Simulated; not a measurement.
The cost of calculations on C4H7ClGaN

C4H7ClGaN has 14 atoms, and is taken here as neutral and with spin multiplicity 1. A run at the CCSD(T)/def2-SVP level (155 basis functions) took 80 s, on 2 threads of an Intel Xeon at 2.7 GHz.

Neighbour distances include: Ga–Cl 2.18 Å, Ga–N 2.39 Å, Ga–C 2.00 Å, C–N 1.17 Å. Single points, computed with an electronic-structure code. Each run used 2 threads of an Intel Xeon at 2.7 GHz.

Method   Basis                       Energy (hartree)  Correlation energy (hartree)  Wall time  Notes
MP2      def2-TZVPP (343 functions)  −2594.16439       −1.27322                      32 s       19 frozen orbitals
CCSD(T)  def2-SVP (155 functions)    −2593.38432       −1.13453                      80 s       19 frozen orbitals

No cost ratio is given, since the runs differ in settings.

Another geometry was used too. Neighbour distances include: Ga–Cl 2.08 Å, Ga–N 2.26 Å, Ga–C 2.08 Å, C–N 1.15 Å. Single point, computed with an electronic-structure code. Settings: def2-SVP (155 functions); no search from other starts. r²SCAN-D4 took 3.6 s on 2 threads of an Intel Xeon at 2.7 GHz. Result: energy −2595.77733 hartree.

The CCSD(T)/def2-SVP run was launched with:
    dft run input.yaml --threads 2 --pin off --max-ram 5220MiB --events-out events.jsonl --progress --plain --runs-dir runs

Each time is the wall time of a single run on a host shared with other jobs, which makes it rough. The times of the program are those of a development build of December 2026. Unless noted, its times include a search for a lower state from other starts. Results belong to these settings; their convergence is not shown here.
